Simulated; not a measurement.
# What PBEsol and r²SCAN cost for Pb11

The system is a slab of composition Pb11. A run at the r²SCAN level (11 atoms, 8×12×1 k mesh) finished in 2.6 min, on 2 threads of an AMD EPYC 7R43 (Zen 3). Every run below took under five minutes.

Starting cell: 11 atoms, edges of 3.490, 3.490 and 48.497 Å, angles of 90°, 90° and 60°. Relaxation of the atoms, run with an electronic-structure code. Settings: plane waves to 420 eV with PAW; a 15×15×1 k mesh; no spin polarisation. PBEsol took 3.2 min on 2 threads of an Intel Xeon at 2.3 GHz. Result: no gap.

A busy host probably lengthened the run of PBEsol.

Another structure of this composition: 11 atoms, edges of 4.997, 3.533 and 37.667 Å, angles of 90°. Single point with forces, run with an electronic-structure code. Settings: plane waves to 500 eV with PAW; an 8×12×1 k mesh; no spin polarisation. r²SCAN took 2.6 min on 2 threads of an AMD EPYC 7R43 (Zen 3). Result: no gap, largest force 0.517 eV/Å.

The forces show that the atoms are well away from equilibrium.

The r²SCAN run was launched with `dft run input.yaml --threads 2 --pin off --max-ram 5120MiB --backend cpu --events-out ev --progress --plain --runs-dir out`.

Times are wall-clock times, each measured once on a host shared with other jobs, which makes it rough. The program was a development build of December 2026, and later builds may differ in speed. The results hold for the settings shown, and need not be converged.
